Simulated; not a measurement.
# Al32P33 at 2 levels of theory: results, times and hardware

The system is a supercell of composition Al32P33. A run at the HSE06 level (65 atoms, 1×1×1 shifted k mesh) took 19 s, on one NVIDIA GB200 GPU and 8 threads of an Arm Neoverse V2. Every run below took under a minute.

Cell: 65 atoms, edges of 10.940 Å, angles of 90°, 20.14 Å³ per atom. Single point with forces, populations and analysis of states, run with an electronic-structure code. Settings: plane waves to 420 eV with PAW; a 1×1×1 shifted k mesh; spin-polarised; symmetry off. HSE06 took 19 s on one NVIDIA GB200 GPU and 8 threads of an Arm Neoverse V2. Result: largest force 0.393 eV/Å.

At one k point in this cell, the results of HSE06 may be off.

Starting cell: 65 atoms, edges of 10.940 Å, angles of 90°, 20.14 Å³ per atom. Its atoms' positions may differ from those above. Relaxation of the atoms, run with an electronic-structure code. Further output: populations. Settings: plane waves to 420 eV with PAW; a 1×1×1 shifted k mesh; spin-polarised; symmetry off. PBEsol took 8.8 s on one NVIDIA GB200 GPU and 8 threads of an Arm Neoverse V2. Result: gap 0.36 eV, net moment 1.00 μB.

The HSE06 run was launched with `dft run in.yaml --threads 8 --pin off --max-ram 118750MiB --runs-dir r --events-out ev --progress --plain --backend cuda --devices 0, --max-vram 170GiB`.

Each time is the wall time of a single run on a host shared with other jobs, which makes it rough. Other jobs may have used the GPU too. The program was a development build of December 2026, and later builds may differ in speed. With spin, its times can include a search for a lower state. Gaps lie between the cell's highest filled and lowest empty level on the k mesh. Results belong to these settings; their convergence is not shown here.
